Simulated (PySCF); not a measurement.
# How long does r²SCAN take for RaHO2?

RaHO2 has 4 atoms, and is taken here with a charge of −1 and with spin multiplicity 1. A run at the r²SCAN level (73 basis functions) needed 2.7 s in PySCF, on 2 threads of an Intel Xeon 6975P-C (Granite Rapids), building on an earlier run. Every run below took under ten seconds.

Neighbour distances: Ra–O 2.22 to 2.47 Å, Ra–H 3.10 Å, O–H 0.96 Å. Single points with forces, computed with PySCF 2.14.0. Settings: Ra CRENBL with ECP78, O def2-SVP, H def2-SVP (73 functions); density fitting; started from an earlier run. Each run used 2 threads of an Intel Xeon 6975P-C (Granite Rapids).

| Method | Energy (hartree) | HOMO–LUMO gap (eV) | Wall time |
| --- | --- | --- | --- |
| r²SCAN | −174.95981 | 0.90 | 2.7 s |
| HF | −173.85657 | 5.39 | 0.70 s |

No cost ratio is given, because of a start from an earlier run. The highest filled level lies above zero in at least one run, where the extra charge is then held only by the finite basis.

The r²SCAN run was launched with `OMP_NUM_THREADS=2 python run.py`.

Each time is the wall time of a single run on a shared host, where other jobs can slow it. The results hold for the settings shown, and need not be converged.
